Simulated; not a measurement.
Timings for CH4AlFS: HSE06 and B2GP-PLYP

CH4AlFS (SMILES [F][AlH][CH2]S) has 8 atoms, and is taken here as neutral and with spin multiplicity 3, which need not be its ground state. A run at the B2GP-PLYP/def2-SVP level (84 basis functions) needed 13 s, on 2 threads of an Arm Neoverse V1. Every run below took under a minute.

Neighbour distances include: Al–F 1.65 Å, C–S 1.80 Å, Al–C 1.95 Å, S–H 1.35 Å. Single point with forces, run with an electronic-structure code. Settings: 6-31++G** (104 functions); unrestricted. HSE06-D4 took 25 s on 2 threads of an Arm Neoverse V1. Result: energy −780.42235 hartree, dipole 0.60 D.

Another geometry was used too. Neighbour distances include: Al–F 1.66 Å, C–S 1.65 Å, Al–C 1.93 Å, S–H 1.35 Å. The geometry need not be a minimum. Single point, computed with an electronic-structure code. Settings: def2-SVP (84 functions); unrestricted. B2GP-PLYP (12 frozen orbitals) took 13 s on 2 threads of an Arm Neoverse V1. Result: energy −780.00879 hartree.

The B2GP-PLYP/def2-SVP run was launched with:
    dft run in.yaml --threads 2 --pin off --events-out ev --progress --plain --max-ram 4352MiB

Each time is the wall time of a single run on a host shared with other jobs, which makes it rough. The times of the program are those of a development build of December 2026. Unless noted, its times include a search for a lower state from other starts. Results belong to these settings; their convergence is not shown here.
